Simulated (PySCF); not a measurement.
# Timings for C3H10GeO2Si: KT3 and PBE0

C3H10GeO2Si (SMILES COC(=O)[SiH2][CH2][GeH3]) has 17 atoms, and is taken here as neutral and with spin multiplicity 1. An NMR calculation at the PBE0/pcSseg-1 level (200 basis functions) finished in 32 s in PySCF, on 1 thread of an Arm Neoverse V2.

Neighbour distances include: Ge–C 1.97 Å, Si–C 1.87 to 1.93 Å, C–O 1.20 to 1.42 Å, Ge–H 1.54 Å. NMR calculations, run with PySCF 2.14.0 (with in-house routines). Settings: pcSseg-1 (200 functions); density fitting. Each run used 1 thread of an Arm Neoverse V2.

| Method | Mean C shielding (ppm) | Mean H shielding (ppm) | HOMO–LUMO gap (eV) | Wall time | Notes |
| --- | --- | --- | --- | --- | --- |
| KT3 | 113.8 | 28.22 | 4.81 | 40 s |  |
| PBE0 | 110.0 | 28.03 | 7.28 | 32 s | continuum solvent, tetrahydrofuran |

No cost ratio is given, since the runs differ in settings.

Each time is the wall time of a single run on a host shared with other jobs, which makes it rough. The results hold for the settings shown, and need not be converged.
